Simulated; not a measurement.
# The cost of calculations on CH2AlGeO

CH2AlGeO has 6 atoms, and is taken here as neutral and with spin multiplicity 2. A run at the r²SCAN-D4/def2-SVP level (88 basis functions) took 1.6 s, on 2 threads of an Intel Xeon 6975P-C (Granite Rapids).

Neighbour distances include: Ge–C 1.80 Å, Al–O 1.78 Å, Al–C 2.07 Å, C–O 1.31 Å. Single points, computed with an electronic-structure code. Settings: unrestricted. Each run used 2 threads of an Intel Xeon 6975P-C (Granite Rapids).
- r²SCAN-D4 (def2-SVP, 88 functions; no search from other starts): 1.6 s; energy −2433.38542 hartree
- HF (STO-3G, 39 functions): 1.1 s; energy −2403.08899 hartree

No ratio is drawn from the two times, since the runs differ in settings.

The r²SCAN-D4/def2-SVP run was launched with `dft run input.yaml --threads 2 --pin off --max-ram 4350MiB --events-out events.jsonl --progress --plain --runs-dir runs`.

Times are wall-clock times, each measured once on a host shared with other jobs, which makes it rough. The times of the program are those of a development build of December 2026. Unless noted, its times include a search for a lower state from other starts. The results hold for the settings shown, and need not be converged.
